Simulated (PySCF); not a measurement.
# Timings for C6H6O2: BLYP, PBE0 and more

C6H6O2 (SMILES O=CC1CC=CC1=O) has 14 atoms, and is taken here as neutral and with spin multiplicity 1. An NMR calculation at the PBE0/pcSseg-1 level (166 basis functions) finished in 33 s in PySCF, on 1 thread of an Arm Neoverse N1. Every run below took under a minute.

Neighbour distances: C–O 1.20 Å, C–C 1.33 to 1.55 Å, C–H 1.07 to 1.10 Å. NMR calculations, computed with PySCF 2.14.0 (with in-house routines). Settings: pcSseg-1 (166 functions); density fitting. Each run used 1 thread of an Arm Neoverse N1.

| Method | Mean C shielding (ppm) | Mean H shielding (ppm) | HOMO–LUMO gap (eV) | Wall time | Notes |
| --- | --- | --- | --- | --- | --- |
| BLYP | 38.4 | 25.96 | 3.35 | 26 s | continuum solvent, water |
| KT3 | 58.8 | 26.23 | 3.33 | 53 s | also field gradients and a triplet excitation |
| PBE0 | 50.7 | 26.06 | 5.66 | 33 s | also field gradients |

No ratio to BLYP is drawn for PBE0, since the runs differ in settings.

Each time is the wall time of a single run on a shared host, where other jobs can slow it. Results belong to these settings; their convergence is not shown here.
